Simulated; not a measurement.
Li8Nb8O23 at 3 levels of theory: results, times and hardware

The system is a supercell of composition Li8Nb8O23 with a charge of +1 per cell. A run at the HSE06 level (39 atoms, 1×1×1 shifted k mesh) took 65 s, on 8 threads of an AMD EPYC 7R13 (Zen 3), building on an earlier run. Every run below took under five minutes.

Cell: 39 atoms, edges of 5.550, 11.101 and 11.101 Å, angles of 55.7°, 11.18 Å³ per atom. Single points with forces, computed with an electronic-structure code. Settings: a 1×1×1 shifted k mesh; spin-polarised; total moment held. Each one ran with 8 threads of an AMD EPYC 7R13 (Zen 3).

Method  Basis                         Gap (eV)  Largest force (eV/Å)  Net moment (μB)  Wall time  Notes
PBE     PAW (an earlier set), 550 eV  0.41      0.029                 1.00             8.1 s
r²SCAN  PAW (an earlier set), 500 eV  0.60      0.330                 1.00             15 s
HSE06   PAW (an earlier set), 420 eV  1.09      0.744                 1.00             65 s       started from an earlier run; also populations, field gradients and analysis of states

No ratio to PBE is drawn for r²SCAN or HSE06, since the runs differ in settings. At one k point in this cell, the results of HSE06 may be off.

The HSE06 run was launched with:
    dft run input.yaml --threads 8 --pin off --max-ram 19783MiB --backend cpu --events-out ev --progress --plain --runs-dir out

Times are wall-clock times, each measured once on a shared host, where other jobs can slow it. The program was a development build of December 2026, and later builds may differ in speed. With spin, its times can include a search for a lower state. Gaps lie between the cell's highest filled and lowest empty level on the k mesh. The 1×1×1 mesh is coarse, and a denser one would cost more. The results hold for the settings shown, and need not be converged.
